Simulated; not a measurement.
# CH2ClI at 2 levels of theory: results, times and hardware

CH2ClI has 5 atoms, and is taken here as neutral and with spin multiplicity 1. A run at the r²SCAN-D4/def2-SVP level (68 basis functions) needed 1.8 s, on 1 thread of an Intel Xeon Platinum 8259CL (Cascade Lake).

Neighbour distances: C–I 2.30 Å, C–Cl 1.64 Å, I–H 1.65 to 1.85 Å. Single points, run with an electronic-structure code. Each run used 1 thread of an Intel Xeon Platinum 8259CL (Cascade Lake).
- r²SCAN-D4 (def2-SVP, 68 functions; no search from other starts; core potential): 1.8 s; energy −796.82786 hartree
- HF (STO-3G, 43 functions): 0.66 s; energy −7343.40444 hartree

No ratio is drawn from the two times, since the runs differ in settings.

The r²SCAN-D4/def2-SVP run was launched with `dft run input.yaml --threads 1 --pin off --max-ram 2610MiB --events-out events.jsonl --progress --plain --runs-dir runs`.

Each time is the wall time of a single run on a shared host, where other jobs can slow it. The program was a development build of December 2026, and later builds may differ in speed. Unless noted, its times include a search for a lower state from other starts. The results hold for the settings shown, and need not be converged.
